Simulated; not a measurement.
# C2H4FNaSi: results and run times by method

C2H4FNaSi has 9 atoms, and is taken here as neutral and with spin multiplicity 3, which need not be its ground state. A run at the PBE0/def2-TZVPD level (228 basis functions) finished in 32 s, on 2 threads of an Intel Xeon at 2.7 GHz. Every run below took under a minute.

Neighbour distances include: Na–Si 2.97 Å, Si–F 1.71 Å, Si–C 1.81 Å, Na–F 2.21 Å. Single point, computed with an electronic-structure code. Settings: def2-TZVPD (228 functions); unrestricted. PBE0 took 32 s on 2 threads of an Intel Xeon at 2.7 GHz. Result: energy −629.83702 hartree.

Neighbour distances include: Na–Si 2.97 Å, Si–F 1.71 Å, Si–C 1.81 Å, Na–F 2.21 Å. Single point, run with an electronic-structure code. Settings: def2-SVP (95 functions); unrestricted; no search from other starts. r²SCAN-D4 took 4.5 s on 2 threads of an Intel Xeon at 2.7 GHz. Result: energy −629.74057 hartree.

The PBE0/def2-TZVPD run was launched with `dft run input.yaml --threads 2 --pin off --max-ram 4350MiB --events-out events.jsonl --progress --plain --runs-dir runs`.

Times are wall-clock times, each measured once on a host shared with other jobs, which makes it rough. The times of the program are those of a development build of December 2026. Unless noted, its times include a search for a lower state from other starts. Results belong to these settings; their convergence is not shown here.
